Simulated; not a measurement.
# CHBN: results and run times by method

CHBN (SMILES B=C=[N-]) has 4 atoms, and is taken here with a charge of −1 and with spin multiplicity 1. A run at the CCSD(T)/def2-TZVPPD level (128 basis functions) took 5.1 s, on 2 threads of an Arm Neoverse V2. Every run below took under ten seconds.

Neighbour distances: C–N 1.17 Å, B–C 1.53 Å, B–H 1.22 Å. Single points, run with an electronic-structure code. Hardware for each run: 2 threads of an Arm Neoverse V2.

| Method | Basis | Energy (hartree) | Correlation energy (hartree) | HOMO–LUMO gap (eV) | Wall time | Notes |
| --- | --- | --- | --- | --- | --- | --- |
| PBE0 | def2-TZVPD (120 functions) | −118.13185 | – | 2.42 | 0.88 s | also forces |
| CCSD(T) | def2-TZVPPD (128 functions) | −118.02886 | −0.48107 | – | 5.1 s | 3 frozen orbitals |

No ratio is drawn from the two times, since the runs differ in settings. The highest filled level lies above zero in at least one run, where the extra charge is then held only by the finite basis.

Another geometry was used too. Neighbour distances: C–N 1.20 Å, B–C 1.46 Å, B–H 1.22 Å. Single point, run with an electronic-structure code. Settings: def2-SVPD (68 functions); no search from other starts. r²SCAN-D4 took 0.66 s on 2 threads of an Arm Neoverse V2. Result: energy −118.07263 hartree.

The CCSD(T)/def2-TZVPPD run was launched with `dft run input.yaml --threads 2 --pin off --max-ram 4350MiB --events-out events.jsonl --progress --plain --runs-dir runs`.

Each time is the wall time of a single run on a host shared with other jobs, which makes it rough. The times of the program are those of a development build of December 2026. Unless noted, its times include a search for a lower state from other starts. The results hold for the settings shown, and need not be converged.
